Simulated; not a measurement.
# C2H4BF2: results and run times by method

C2H4BF2 (SMILES F.[BH+]C=CF) has 9 atoms, and is taken here with a charge of +1 and with spin multiplicity 1. A run at the r²SCAN-D4/def2-SVP level (90 basis functions) finished in 6.3 s, on 1 thread of an AMD EPYC (Zen 3).

Neighbour distances include: C–F 1.29 Å, C–C 1.36 Å, B–C 1.42 Å, F–H 0.94 Å. No bond of normal length joins C2H3BF and HF, which come within 2.14 Å. Single points, computed with an electronic-structure code. Hardware for each run: 1 thread of an AMD EPYC (Zen 3).
- r²SCAN-D4 (def2-SVP, 90 functions; no search from other starts): 6.3 s; energy −302.39607 hartree
- HF (STO-3G, 29 functions): 0.96 s; energy −297.23571 hartree

No cost ratio is given, since the runs differ in settings.

The r²SCAN-D4/def2-SVP run was launched with `dft run input.yaml --threads 1 --pin off --max-ram 2610MiB --events-out events.jsonl --progress --plain --runs-dir runs`.

Each time is the wall time of a single run on a host shared with other jobs, which makes it rough. The program was a development build of December 2026, and later builds may differ in speed. Unless noted, its times include a search for a lower state from other starts. Results belong to these settings; their convergence is not shown here.
